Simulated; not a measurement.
# Timings for Cu3H3: PBE, PBE0 and more

Cu3H3 has 6 atoms, and is taken here with a charge of −1 and with spin multiplicity 2. A run at the PBE0-D4/def2-TZVPD level (171 basis functions) finished in 31 s, on 4 threads of an Intel Xeon at 2.5 GHz, building on an earlier run. Every run below took under a minute.

Neighbour distances: Cu–Cu 2.32 Å, Cu–H 1.68 Å. Single points, run with an electronic-structure code. Settings: def2-TZVPD (171 functions); unrestricted; no search from other starts; started from an earlier run. Each one ran with 4 threads of an Intel Xeon at 2.5 GHz.
- PBE-D4: 21 s; energy −4922.70225 hartree
- r²SCAN-D4: 49 s; energy −4923.38926 hartree
- PBE0-D4: 31 s; energy −4922.67538 hartree

No ratio to PBE-D4 is drawn for r²SCAN-D4 or PBE0-D4, because of a start from an earlier run. The highest filled level lies above zero in at least one run, where the extra charge is then held only by the finite basis.

The PBE0-D4 run was launched with `dft run in.yaml --threads 4 --pin off --events-out ev --progress --plain --max-ram 3916MiB`.

Each time is the wall time of a single run on a shared host, where other jobs can slow it. The times of the program are those of a development build of December 2026. Results belong to these settings; their convergence is not shown here.
